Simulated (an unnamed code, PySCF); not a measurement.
# C5H8OSi at 4 levels of theory: results, times and hardware

C5H8OSi (SMILES CO[SiH]1C=CC=C1) has 15 atoms, and is taken here as neutral and with spin multiplicity 1. A run at the CCSD(T)/def2-SVP level (142 basis functions) took 48 s in the unnamed code, on 2 threads of an Arm Neoverse V2.

Neighbour distances include: Si–O 1.67 Å, Si–C 1.89 Å, C–O 1.41 Å, C–C 1.35 to 1.49 Å. Single points, computed with the unnamed code. Each one ran with 2 threads of an Arm Neoverse V2.
- MP2 (def2-TZVPP, 340 functions; 11 frozen orbitals): 19 s; energy −559.06509 hartree, correlation energy −1.15402 hartree
- CCSD(T) (def2-SVP, 142 functions; 11 frozen orbitals): 48 s; energy −558.53132 hartree, correlation energy −1.03425 hartree

No ratio is drawn from the two times, since the runs differ in settings.

Another geometry was used too. Neighbour distances include: Si–O 1.62 Å, Si–C 1.88 to 1.89 Å, C–O 1.40 Å, C–C 1.34 to 1.46 Å. NMR calculation with field gradients, computed with PySCF 2.14.0 (with in-house routines). Settings: pcSseg-1 (166 functions); density fitting; continuum solvent, tetrahydrofuran; B3LYP. Result: mean C shielding 54.8 ppm, mean H shielding 26.38 ppm, HOMO–LUMO gap 4.67 eV.

Another geometry was used too. Neighbour distances include: Si–O 1.63 Å, Si–C 1.90 Å, C–O 1.40 Å, C–C 1.34 to 1.46 Å. Single point, run with the unnamed code. Settings: def2-SVP (142 functions); no search from other starts. r²SCAN-D4 took 3.3 s on 2 threads of an Arm Neoverse V2. Result: energy −559.57194 hartree, HOMO–LUMO gap 3.31 eV.

The CCSD(T)/def2-SVP run was launched with `dft run input.yaml --threads 2 --pin off --max-ram 5220MiB --events-out events.jsonl --progress --plain --runs-dir runs`.

Times are wall-clock times, each measured once on a host shared with other jobs, which makes it rough. The times of the unnamed code are those of a development build of December 2026. Unless noted, its times include a search for a lower state from other starts. Results belong to these settings; their convergence is not shown here.
